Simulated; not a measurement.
# C5H5FOSe: results and run times by method

C5H5FOSe (SMILES COc1ccc(F)[se]1) has 13 atoms, and is taken here as neutral and with spin multiplicity 1. A run at the r²SCAN-D4/def2-SVP level (155 basis functions) finished in 2.5 s, on 4 threads of an Arm Neoverse V1.

Neighbour distances include: C–Se 1.87 to 1.90 Å, C–F 1.34 Å, C–O 1.34 to 1.40 Å, C–C 1.35 to 1.42 Å. Single points, computed with an electronic-structure code. Each one ran with 4 threads of an Arm Neoverse V1.

| Method | Basis | Energy (hartree) | Wall time | Notes |
| --- | --- | --- | --- | --- |
| r²SCAN-D4 | def2-SVP (155 functions) | −2769.34292 | 2.5 s | no search from other starts |
| HF | STO-3G (58 functions) | −2735.33347 | 0.32 s |  |

No ratio is drawn from the two times, since the runs differ in settings.

The r²SCAN-D4/def2-SVP run was launched with `dft run input.yaml --threads 4 --pin off --max-ram 7830MiB --events-out events.jsonl --progress --plain --runs-dir runs`.

Times are wall-clock times, each measured once on a host shared with other jobs, which makes it rough. The program was a development build of December 2026, and later builds may differ in speed. Unless noted, its times include a search for a lower state from other starts. The results hold for the settings shown, and need not be converged.
